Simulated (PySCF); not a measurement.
# What CAM-B3LYP and PBE0 cost for C7H5FO2

C7H5FO2 (SMILES O=COc1ccccc1F) has 15 atoms, and is taken here as neutral and with spin multiplicity 1. A TDDFT calculation at the PBE0/def2-SVPD level (249 basis functions) took 68 s in PySCF, on 1 thread of an Intel Xeon Platinum 8259CL (Cascade Lake). Every run below took under five minutes.

Neighbour distances: C–F 1.34 Å, C–O 1.19 to 1.39 Å, C–C 1.38 to 1.39 Å, C–H 1.08 to 1.10 Å. TDDFT calculation with polarisability, computed with PySCF 2.14.0 (with in-house routines). Settings: def2-SVPD (249 functions); density fitting. PBE0 (6 singlets and 2 triplets) took 68 s on 1 thread of an Intel Xeon Platinum 8259CL (Cascade Lake). Result: lowest singlet excitation 5.42 eV, HOMO–LUMO gap 6.65 eV.

Another geometry was used too. Neighbour distances: C–F 1.33 Å, C–O 1.19 to 1.38 Å, C–C 1.39 to 1.40 Å, C–H 1.09 to 1.11 Å. TDDFT calculation with polarisability, run with PySCF 2.14.0 (with in-house routines). Settings: def2-SVPD (249 functions); density fitting; continuum solvent, tetrahydrofuran. CAM-B3LYP (6 singlets) took 68 s on 1 thread of an Arm Neoverse V1. Result: lowest singlet excitation 5.41 eV, HOMO–LUMO gap 8.92 eV.

Each time is the wall time of a single run on a host shared with other jobs, which makes it rough. Results belong to these settings; their convergence is not shown here.
